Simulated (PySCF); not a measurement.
# The cost of calculations on C6H9

C6H9 (SMILES [CH]1CC=CCC1) has 15 atoms, and is taken here as neutral and with spin multiplicity 2. A run at the PBE0-D3(BJ)/def2-TZVP level (240 basis functions) needed 24 s in PySCF, on 1 thread of an Intel Xeon at 2.6 GHz. Every run below took under a minute.

Neighbour distances: C–C 1.34 to 1.53 Å, C–H 1.09 to 1.11 Å. Single points, run with PySCF 2.14.0 (with in-house routines). Settings: def2-TZVP (240 functions); unrestricted; density fitting. Each one ran with 1 thread of an Intel Xeon at 2.6 GHz.

| Method | Energy (hartree) | Dipole (D) | Wall time |
| --- | --- | --- | --- |
| BHandHLYP | −233.91515 | 0.25 | 29 s |
| PBE0-D3(BJ) | −233.78784 | 0.26 | 24 s |

Each time is the wall time of a single run on a shared host, where other jobs can slow it. Results belong to these settings; their convergence is not shown here.
